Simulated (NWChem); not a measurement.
# Timings for C2H7AlSi: HF, PBE0 and more

C2H7AlSi has 11 atoms, and is taken here as neutral and with spin multiplicity 1. A run at the PBE0/def2-SVP level (99 basis functions) finished in 27 s in NWChem, on 1 thread of an AMD EPYC 7R43 (Zen 3).

Neighbour distances include: Al–Si 2.61 Å, Si–C 1.89 Å, Al–C 1.97 Å, Si–H 1.49 Å. Single points with forces, computed with NWChem 7.3.0.

| Method | Basis | Energy (hartree) | HOMO–LUMO gap (eV) | Dipole (D) | Wall time | Hardware |
| --- | --- | --- | --- | --- | --- | --- |
| HF | def2-SVP (99 functions) | −610.42151 | 11.59 | 0.90 | 20 s | 1 thread, AMD EPYC 7R43 (Zen 3) |
| B3LYP | 6-31G* (78 functions) | −612.33540 | 5.51 | 0.75 | 46 s | 1 thread, AMD EPYC 7B13 (Zen 3) |
| PBE0 | def2-SVP (99 functions) | −611.77001 | 5.98 | 0.81 | 27 s | 1 thread, AMD EPYC 7R43 (Zen 3) |

No ratio to HF/def2-SVP is drawn for B3LYP/6-31G* or PBE0/def2-SVP, since the runs differ in hardware or settings.

The PBE0/def2-SVP run was launched with `nwchem struct.nw > struct.out`.

Times are wall-clock times, each measured once on a host shared with other jobs, which makes it rough. The results hold for the settings shown, and need not be converged.
